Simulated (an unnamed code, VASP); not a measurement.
# Timings for Li10B14O25Cl2: PBE and r²SCAN

The system is a periodic cell of composition Li10B14O25Cl2. A run at the r²SCAN level (51 atoms, 3×3×3 k mesh) finished in 4.3 min in VASP, on one NVIDIA H100 GPU and 4 MPI ranks on an AMD EPYC 7R13 (Zen 3).

Cell: 51 atoms, space group F23, edges of 8.652 Å, angles of 60°, 8.98 Å³ per atom. Single point with forces, stress and field gradients, computed with VASP 6.6.1. Settings: plane waves to 720 eV with PAW (B, Cl, Li_sv, O); a 3×3×3 k mesh; no spin polarisation. r²SCAN took 4.3 min on one NVIDIA H100 GPU and 4 MPI ranks on an AMD EPYC 7R13 (Zen 3). Result: gap 7.01 eV, pressure −4.7 GPa, largest force 0.212 eV/Å.

The time of r²SCAN includes a first step with PBE, which took 75 s. A busy host probably lengthened the run of r²SCAN.

Starting cell: 51 atoms, space group F23, edges of 8.652 Å, angles of 60°, 8.98 Å³ per atom. Relaxation of the atoms, computed with the unnamed code. Further output: populations and field gradients. Settings: plane waves to 420 eV with PAW; a 3×3×3 k mesh; no spin polarisation. PBE result: gap 6.45 eV.

Each step of the r²SCAN run was launched with `mpirun -np 4 vasp_std > vasp.out`.

Times are wall-clock times, each measured once on a host shared with other jobs, which makes it rough. Other jobs may have used the GPU too. The unnamed code was a development build of December 2026. Gaps are read on the k mesh, which can miss the band edges. The results hold for the settings shown, and need not be converged.
